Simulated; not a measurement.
# The cost of calculations on C2H2FGa

C2H2FGa has 6 atoms, and is taken here as neutral and with spin multiplicity 1. A run at the r²SCAN-D4/def2-SVP level (84 basis functions) finished in 3.3 s, on 1 thread of an Intel Xeon at 2.5 GHz (Skylake/Cascade Lake). Every run below took under ten seconds.

Neighbour distances include: Ga–F 2.21 Å, Ga–C 2.16 Å, C–F 1.54 Å, C–C 1.32 Å. Single points, computed with an electronic-structure code. Each one ran with 1 thread of an Intel Xeon at 2.5 GHz (Skylake/Cascade Lake).

| Method | Basis | Energy (hartree) | Wall time | Notes |
| --- | --- | --- | --- | --- |
| r²SCAN-D4 | def2-SVP (84 functions) | −2101.56475 | 3.3 s | no search from other starts |
| HF | STO-3G (35 functions) | −2074.74108 | 2.3 s |  |

No cost ratio is given, since the runs differ in settings.

The r²SCAN-D4/def2-SVP run was launched with `dft run input.yaml --threads 1 --pin off --max-ram 2610MiB --events-out events.jsonl --progress --plain --runs-dir runs`.

Each time is the wall time of a single run on a shared host, where other jobs can slow it. The program was a development build of December 2026, and later builds may differ in speed. Unless noted, its times include a search for a lower state from other starts. The results hold for the settings shown, and need not be converged.
